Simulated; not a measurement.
# What r²SCAN and CCSD(T) cost for InAlSiH3O

InAlSiH3O has 7 atoms, and is taken here as neutral and with spin multiplicity 2. A run at the CCSD(T)/def2-SVP level (91 basis functions) needed 19 s, on 2 threads of an Arm Neoverse V2. Every run below took under a minute.

Neighbour distances include: In–Si 3.10 Å, In–Al 2.96 Å, Si–O 1.61 Å, Al–O 1.82 Å. Single points, computed with an electronic-structure code. Settings: unrestricted; core potential. Each run used 2 threads of an Arm Neoverse V2.

| Method | Basis | Energy (hartree) | Correlation energy (hartree) | Dipole (D) | Wall time | Notes |
| --- | --- | --- | --- | --- | --- | --- |
| PBE0 | def2-TZVPD (209 functions) | −798.87251 | – | 2.59 | 22 s | also forces |
| MP2 | def2-TZVPP (207 functions) | −797.47605 | −0.69069 | – | 20 s | 15 frozen orbitals |
| CCSD(T) | def2-SVP (91 functions) | −796.95205 | −0.46137 | – | 19 s | 15 frozen orbitals |

No ratio to PBE0/def2-TZVPD is drawn for MP2/def2-TZVPP or CCSD(T)/def2-SVP, since the runs differ in settings.

Another geometry was used too. Neighbour distances include: In–Si 2.92 Å, In–Al 2.99 Å, Si–O 1.60 Å, Al–O 1.74 Å. Single point, run with an electronic-structure code. Settings: def2-SVP (91 functions); unrestricted; no search from other starts; core potential. r²SCAN-D4 took 5.1 s on 2 threads of an Arm Neoverse V2. Result: energy −798.86404 hartree.

The CCSD(T)/def2-SVP run was launched with `dft run input.yaml --threads 2 --pin off --max-ram 4350MiB --events-out events.jsonl --progress --plain --runs-dir runs`.

Times are wall-clock times, each measured once on a host shared with other jobs, which makes it rough. The times of the program are those of a development build of December 2026. Unless noted, its times include a search for a lower state from other starts. The results hold for the settings shown, and need not be converged.
